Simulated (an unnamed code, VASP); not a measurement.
# The cost of calculations on BiO

The system is a crystal of composition BiO. A relaxation of cell and atoms at the B3LYP level (2 atoms, 4×4×4 k mesh) needed 2.4 min in the unnamed code, on one NVIDIA H100 GPU and 2 threads of an AMD EPYC 7R13 (Zen 3).

Starting cell: 2 atoms, space group R3m, edges of 3.884 Å, angles of 62°, 21.63 Å³ per atom. Relaxations of cell and atoms, run with the unnamed code. Settings: no spin polarisation.

| Method | Basis | k mesh | Relaxed volume (Å³/atom) | Gap (eV) | Wall time | Hardware | Notes |
| --- | --- | --- | --- | --- | --- | --- | --- |
| LDA | PAW, 420 eV | 8×8×8 | 20.33 | none | 16 s | 2 threads, Arm Neoverse V2 |  |
| PBE | PAW, 420 eV | 8×8×8 | 21.76 | none | 12 s | 2 threads, Arm Neoverse V2 |  |
| r²SCAN | PAW, 500 eV | 8×8×8 | 20.99 | none | 31 s | 2 threads, Arm Neoverse V2 |  |
| HF | PAW, 420 eV | 4×4×4 | 24.09 | none | 2.9 min | 1 × NVIDIA H100 + 2 threads, AMD EPYC 7R13 (Zen 3) | also fields on a grid |
| B3LYP | PAW, 420 eV | 4×4×4 | 21.92 | none | 2.4 min | 1 × NVIDIA H100 + 2 threads, AMD EPYC 7R13 (Zen 3) |  |
| HSE06 | PAW, 420 eV | 4×4×4 | 21.02 | none | 86 s | 1 × NVIDIA H100 + 2 threads, AMD EPYC 7R13 (Zen 3) |  |
| PBE0 | PAW, 420 eV | 4×4×4 | 20.99 | none | 89 s | 1 × NVIDIA H100 + 2 threads, AMD EPYC 7R13 (Zen 3) |  |

No ratio to PBE is drawn for the higher levels, since the runs differ in hardware or settings. A busy host probably lengthened the runs of B3LYP and PBE0.

The cell is the same as at the start above. Single points with forces and stress, computed with VASP 6.6.1. Settings: no spin polarisation.

| Method | Basis | k mesh | Gap (eV) | Pressure (GPa) | Largest force (eV/Å) | Hardware | Notes |
| --- | --- | --- | --- | --- | --- | --- | --- |
| PBE | PAW (Bi_d, O), 600 eV | 4×4×4 | none | 0.5 | 0.052 | 1 MPI rank, Intel Xeon (Emerald Rapids) | also fields on a grid |
| r²SCAN | PAW (Bi_d, O), 520 eV | 6×6×6 | none | −1.6 | 0.023 | 1 MPI rank, Intel Xeon Platinum 8259CL (Cascade Lake) |  |
| HF | PAW (Bi_d, O), 520 eV | 4×4×4 | none | −1.4 | 0.001 | 1 MPI rank, Intel Xeon |  |
| B3LYP | PAW (Bi_d, O), 520 eV | 4×4×4 | none | 1.0 | 0.038 | 1 MPI rank, Intel Xeon | also fields on a grid |

Each step of the B3LYP (VASP) run was launched with `mpirun -np 1 vasp_std > vasp.out`.

Each time is the wall time of a single run on a shared host, where other jobs can slow it. Other jobs may have used the GPU too. The times of the unnamed code are those of a development build of December 2026. The 4×4×4 mesh is coarse, and a denser one would cost more. Results belong to these settings; their convergence is not shown here.
